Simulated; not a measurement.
# CH3CuOSn: results and run times by method

CH3CuOSn has 7 atoms, and is taken here as neutral and with spin multiplicity 1. A run at the r²SCAN-D4/def2-SVP level (100 basis functions) needed 1.7 s, on 2 threads of an Arm Neoverse V2. Every run below took under ten seconds.

Neighbour distances: Cu–C 1.79 Å, C–O 1.14 Å, Sn–H 1.80 Å, Cu–H 1.49 Å. No bond of normal length joins CHCuO and SnH2, which come within 2.75 Å. Single points, run with an electronic-structure code. Each one ran with 2 threads of an Arm Neoverse V2.

| Method | Basis | Energy (hartree) | Wall time | Notes |
| --- | --- | --- | --- | --- |
| r²SCAN-D4 | def2-SVP (100 functions) | −1969.56839 | 1.7 s | no search from other starts; core potential |
| HF | STO-3G (58 functions) | −7696.46814 | 4.2 s |  |

No cost ratio is given, since the runs differ in settings.

The r²SCAN-D4/def2-SVP run was launched with `dft run input.yaml --threads 2 --pin off --max-ram 4350MiB --events-out events.jsonl --progress --plain --runs-dir runs`.

Each time is the wall time of a single run on a shared host, where other jobs can slow it. The program was a development build of December 2026, and later builds may differ in speed. Unless noted, its times include a search for a lower state from other starts. Results belong to these settings; their convergence is not shown here.
